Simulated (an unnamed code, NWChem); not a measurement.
C4H6: results and run times by method

C4H6 (SMILES CC1[CH][CH+]1) has 10 atoms, and is taken here with a charge of +1 and with spin multiplicity 2. A run at the PBE0/def2-SVP level (86 basis functions) took 67 s in NWChem, on 1 thread of an AMD EPYC 9R45 (Zen 5).

Neighbour distances: C–C 1.29 to 1.53 Å, C–H 1.07 to 1.10 Å. Single points with forces, computed with NWChem 7.3.0. Settings: def2-SVP (86 functions); unrestricted. Each one ran with 1 thread of an AMD EPYC 9R45 (Zen 5).

Method  Energy (hartree)  Wall time
HF      −154.44224        18 s
PBE0    −155.29468        67 s

No cost ratio is given, since the runs differ in settings.

Neighbour distances: C–C 1.29 to 1.53 Å, C–H 1.07 to 1.10 Å. Single point, computed with the unnamed code. Settings: def2-SVP (86 functions); unrestricted; no search from other starts. r²SCAN-D4 result: energy −155.38759 hartree.

The PBE0 run was launched with:
    nwchem input.nw > input.out

Each time is the wall time of a single run on a host shared with other jobs, which makes it rough. The results hold for the settings shown, and need not be converged.
